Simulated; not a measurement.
# The cost of calculations on CH4FSn

CH4FSn has 7 atoms, and is taken here with a charge of +1 and with spin multiplicity 1. A run at the CCSD(T)/def2-TZVPP level (168 basis functions) finished in 67 s, on 2 threads of an Arm Neoverse V1.

Neighbour distances include: Sn–F 2.33 Å, Sn–C 2.17 Å, C–F 1.45 Å, C–H 1.09 Å. No bond of normal length joins CH2FSn and H2, which come within 2.49 Å. Single points, computed with an electronic-structure code. Settings: def2-TZVPP (168 functions); core potential. Hardware for each run: 2 threads of an Arm Neoverse V1.
- PBE-D4: 1.9 s; energy −354.24020 hartree
- r²SCAN-D4: 4.1 s; energy −354.39869 hartree
- B3LYP-D4: 2.9 s; energy −354.47560 hartree
- PBE0-D4: 2.6 s; energy −354.24662 hartree, HOMO–LUMO gap 4.82 eV
- ωB97M-V: 9.0 s; energy −354.28454 hartree
- CCSD(T) (6 frozen orbitals): 67 s; energy −353.50345 hartree, correlation energy −0.77163 hartree

With matching settings and hardware, r²SCAN-D4 took about 2.1 times as long as PBE-D4, ωB97M-V about 4.7 times and CCSD(T) about 35 times.

The CCSD(T) run was launched with `dft run in.yaml --threads 2 --pin off --events-out ev --progress --plain --max-ram 4352MiB`.

Times are wall-clock times, each measured once on a shared host, where other jobs can slow it. The times of the program are those of a development build of December 2026. Unless noted, its times include a search for a lower state from other starts. Results belong to these settings; their convergence is not shown here.
